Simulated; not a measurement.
# What PBE and CCSD(T) cost for Ba3O3

Ba3O3 has 6 atoms, and is taken here with a charge of +1 and with spin multiplicity 2. A run at the CCSD(T)/def2-SVP level (132 basis functions) took 3.6 min, on 4 threads of an Arm Neoverse V1, building on an earlier run. Every run below took under five minutes.

Neighbour distances: Ba–Ba 3.57 to 4.56 Å, Ba–O 2.09 to 2.76 Å. Single points, computed with an electronic-structure code. Settings: unrestricted; no search from other starts; core potential; started from an earlier run. Each run used 4 threads of an Arm Neoverse V1.

| Method | Basis | Energy (hartree) | Correlation energy (hartree) | Wall time | Notes |
| --- | --- | --- | --- | --- | --- |
| PBE-D4 | def2-TZVP (213 functions) | −302.10613 | – | 8.0 s | also forces |
| B97M-V | def2-TZVP (213 functions) | −302.20129 | – | 33 s |  |
| r²SCAN-D4 | def2-TZVP (213 functions) | −302.19212 | – | 13 s |  |
| CAM-B3LYP-D4 | def2-TZVP (213 functions) | −302.07775 | – | 19 s |  |
| HSE06-D4 | def2-TZVP (213 functions) | −301.99579 | – | 10 s |  |
| PBE0-D4 | def2-TZVP (213 functions) | −302.00922 | – | 10 s |  |
| MP2 | def2-TZVP (213 functions) | −301.24537 | −1.23322 | 6.5 s | 3 frozen orbitals |
| CCSD(T) | def2-SVP (132 functions) | −300.64015 | −0.98870 | 3.6 min | 3 frozen orbitals |

No ratio to PBE-D4/def2-TZVP is drawn for the higher levels, since the runs differ in settings.

The CCSD(T)/def2-SVP run was launched with `dft run in.yaml --threads 4 --pin off --events-out ev --progress --plain --max-ram 4787MiB`.

Each time is the wall time of a single run on a shared host, where other jobs can slow it. The program was a development build of December 2026, and later builds may differ in speed. The results hold for the settings shown, and need not be converged.
